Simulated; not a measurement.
# GeSiHF2: results and run times by method

GeSiHF2 (SMILES F[Si](F)=[GeH-]) has 5 atoms, and is taken here with a charge of −1 and with spin multiplicity 1. A run at the CCSD(T)/def2-SVPD level (116 basis functions) finished in 6.9 s, on 2 threads of an Intel Xeon 6975P-C (Granite Rapids). Every run below took under ten seconds.

Neighbour distances: Ge–Si 2.23 Å, Si–F 1.68 Å, Ge–H 1.61 Å. Single points, computed with an electronic-structure code. Each run used 2 threads of an Intel Xeon 6975P-C (Granite Rapids).
- PBE0 (def2-TZVPD, 186 functions; also forces): 2.8 s; energy −2566.45125 hartree, HOMO–LUMO gap 3.66 eV
- MP2 (def2-TZVPPD, 199 functions; 16 frozen orbitals): 3.0 s; energy −2564.84551 hartree, correlation energy −0.88377 hartree
- CCSD(T) (def2-SVPD, 116 functions; 16 frozen orbitals): 6.9 s; energy −2564.11466 hartree, correlation energy −0.76668 hartree

No ratio to PBE0/def2-TZVPD is drawn for MP2/def2-TZVPPD or CCSD(T)/def2-SVPD, since the runs differ in settings.

Another geometry was used too. Neighbour distances: Ge–Si 2.19 Å, Si–F 1.68 to 1.70 Å, Ge–H 1.71 Å. Single point, run with an electronic-structure code. Settings: def2-SVPD (116 functions); no search from other starts. r²SCAN-D4 took 0.96 s on 2 threads of an Intel Xeon 6975P-C (Granite Rapids). Result: energy −2566.30704 hartree, HOMO–LUMO gap 2.85 eV.

The highest filled level lies above zero in at least one run, where the extra charge is then held only by the finite basis.

The CCSD(T)/def2-SVPD run was launched with `dft run input.yaml --threads 2 --pin off --max-ram 4350MiB --events-out events.jsonl --progress --plain --runs-dir runs`.

Each time is the wall time of a single run on a host shared with other jobs, which makes it rough. The times of the program are those of a development build of December 2026. Unless noted, its times include a search for a lower state from other starts. Results belong to these settings; their convergence is not shown here.
